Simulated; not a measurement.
The cost of calculations on BGeSiH

BGeSiH has 4 atoms, and is taken here with a charge of +1 and with spin multiplicity 4, which need not be its ground state. A run at the CCSDT(Q)/cc-pVTZ level (121 basis functions) finished in 1.9 min, on one NVIDIA H100 GPU and 2 threads of an AMD EPYC 7R13 (Zen 3). Every run below took under five minutes.

Neighbour distances include: Ge–Si 2.53 Å, B–Ge 2.01 Å, B–Si 1.92 Å, Ge–H 1.77 Å. Single points, run with an electronic-structure code. Settings: cc-pVTZ (121 functions); unrestricted.

Method    Energy (hartree)  Correlation energy (hartree)  Wall time  Hardware                                            Notes
PBE       −2391.03235       –                             13 s       1 × NVIDIA H100 + 2 threads, AMD EPYC 7R13 (Zen 3)
r²SCAN    −2391.47994       –                             23 s       1 × NVIDIA H100 + 2 threads, AMD EPYC 7R13 (Zen 3)
HF        −2389.19763       –                             23 s       1 thread, AMD EPYC 7R13 (Zen 3)
B3LYP     −2391.59377       –                             13 s       1 × NVIDIA H100 + 2 threads, AMD EPYC 7R13 (Zen 3)
PBE0      −2391.11191       –                             15 s       1 × NVIDIA H100 + 2 threads, AMD EPYC 7R13 (Zen 3)
ωB97M-V   −2391.38030       –                             19 s       1 × NVIDIA H100 + 2 threads, AMD EPYC 7R13 (Zen 3)
B2PLYP    −2390.96703       –                             12 s       1 × NVIDIA H100 + 2 threads, AMD EPYC 7R13 (Zen 3)  20 frozen orbitals
RPA@PBE   −2389.61826       −0.46233                      29 s       1 × NVIDIA H100 + 2 threads, AMD EPYC 7R13 (Zen 3)  20 frozen orbitals
CCSD(T)   −2389.47525       −0.27759                      28 s       1 × NVIDIA H100 + 2 threads, AMD EPYC 7R13 (Zen 3)  20 frozen orbitals
CCSDT(Q)  −2389.47850       −0.28083                      1.9 min    1 × NVIDIA H100 + 2 threads, AMD EPYC 7R13 (Zen 3)  20 frozen orbitals

No ratio to PBE is drawn for the higher levels, because of searches for a lower state. CCSDT(Q) lies 3.25 millihartree below CCSD(T).

The CCSDT(Q) run was launched with:
    dft run in.yaml --threads 2 --pin off --events-out ev --progress --plain --max-ram 24576MiB --backend cuda --devices 0, --max-vram 18GiB

Each time is the wall time of a single run on a shared host, where other jobs can slow it. Other jobs may have used the GPU too. The program was a development build of December 2026, and later builds may differ in speed. Unless noted, its times include a search for a lower state from other starts. The results hold for the settings shown, and need not be converged.
